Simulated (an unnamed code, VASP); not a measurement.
How long does HSE06 take for ZnBr2?

The system is a crystal of composition ZnBr2. A run at the HSE06 level (6 atoms, 2×2×4 k mesh) finished in 16 s in the unnamed code, on 4 threads of an Arm Neoverse V2.

Cell: 6 atoms, space group P4_2/mnm, edges of 6.507, 6.507 and 3.712 Å, angles of 90°, 26.20 Å³ per atom. Single points with forces and stress, computed with the unnamed code. Settings: no spin polarisation.

Method  Basis        k mesh  Gap (eV)  Pressure (GPa)  Largest force (eV/Å)  Wall time  Hardware
PBE     PAW, 420 eV  4×4×6   1.95      1.6             0.059                 2.1 s      4 threads, Arm Neoverse V2
r²SCAN  PAW, 500 eV  4×4×6   2.56      0.0             0.001                 9.4 s      2 threads, Arm Neoverse V2
HSE06   PAW, 420 eV  2×2×4   3.23      0.7             0.022                 16 s       4 threads, Arm Neoverse V2

No ratio to PBE is drawn for r²SCAN or HSE06, since the runs differ in hardware or settings.

Starting cell: 6 atoms, space group P4_2/mnm, edges of 6.369, 6.369 and 3.713 Å, angles of 90°, 25.10 Å³ per atom. Relaxation of cell and atoms, computed with VASP 6.6.1. Settings: plane waves to 550 eV with PAW (Br, Zn); a 4×4×6 k mesh; no spin polarisation; r²SCAN+rVV10. Result: relaxed volume 25.32 Å³/atom, gap 2.37 eV.

r²SCAN+rVV10 includes a first relaxation with PBE.

The HSE06 run was launched with:
    dft run input.yaml --threads 4 --pin off --max-ram 4608MiB --backend cpu --events-out ev --progress --plain --runs-dir out

Each time is the wall time of a single run on a host shared with other jobs, which makes it rough. The unnamed code was a development build of December 2026, and later builds may differ in speed. Gaps are read on the k mesh, which can miss the band edges. The results hold for the settings shown, and need not be converged.
